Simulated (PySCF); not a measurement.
# The cost of calculations on C4H3Se

C4H3Se (SMILES [c]1cc[se]c1) has 8 atoms, and is taken here as neutral and with spin multiplicity 2. A run at the B3LYP-D3(BJ)/def2-TZVP level (190 basis functions) finished in 21 s in PySCF, on 1 thread of an Arm Neoverse V2. Every run below took under a minute.

Neighbour distances: C–Se 1.86 to 1.88 Å, C–C 1.34 to 1.42 Å, C–H 1.09 Å. Single points, computed with PySCF 2.14.0 (with in-house routines). Settings: def2-TZVP (190 functions); unrestricted; density fitting. Each run used 1 thread of an Arm Neoverse V2.

| Method | Energy (hartree) | Dipole (D) | Wall time |
| --- | --- | --- | --- |
| LDA | −2550.91063 | 0.76 | 18 s |
| BLYP-D3(BJ) | −2555.72503 | 0.72 | 22 s |
| M06-L | −2555.63410 | 0.57 | 52 s |
| HF | −2553.02194 | 0.56 | 11 s |
| B3LYP-D3(BJ) | −2555.78048 | 0.67 | 21 s |
| CAM-B3LYP-D3(BJ) | −2555.76591 | 0.65 | 25 s |
| PBE0-D3(BJ) | −2555.26809 | 0.64 | 20 s |

With matching settings and hardware, PBE0-D3(BJ) took about 1.1 times as long as LDA. No ratio to LDA is drawn for M06-L, since the runs differ in settings. ⟨S²⟩ of the unrestricted determinant reaches 1.19, against 0.75 for a pure spin state.

Times are wall-clock times, each measured once on a shared host, where other jobs can slow it. Results belong to these settings; their convergence is not shown here.
